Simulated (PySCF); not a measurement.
# C8H10F2O at 2 levels of theory: results, times and hardware

C8H10F2O (SMILES CC(C)c1cocc1C(F)F) has 21 atoms, and is taken here as neutral and with spin multiplicity 1. A run at the B3LYP/def2-SVP level (204 basis functions) finished in 15 s in PySCF, on 1 thread of an Intel Xeon 6985P-C. Every run below took under a minute.

Neighbour distances: C–F 1.36 Å, C–O 1.33 to 1.35 Å, C–C 1.36 to 1.53 Å, C–H 1.07 to 1.10 Å. NMR calculation, run with PySCF 2.14.0 (with in-house routines). Settings: pcSseg-1 (237 functions); density fitting; continuum solvent, cyclohexane. WP04 took 40 s on 1 thread of an Intel Xeon 6985P-C. Result: mean C shielding 78.1 ppm, mean H shielding 28.73 ppm, HOMO–LUMO gap 5.70 eV.

The geometry is the same as above. Single point, computed with PySCF 2.14.0 (with in-house routines). Settings: def2-SVP (204 functions); density fitting; continuum solvent, cyclohexane. B3LYP took 15 s on 1 thread of an Intel Xeon 6985P-C. Result: energy −585.32604 hartree, HOMO–LUMO gap 6.43 eV, dipole 1.47 D.

Times are wall-clock times, each measured once on a host shared with other jobs, which makes it rough. Results belong to these settings; their convergence is not shown here.
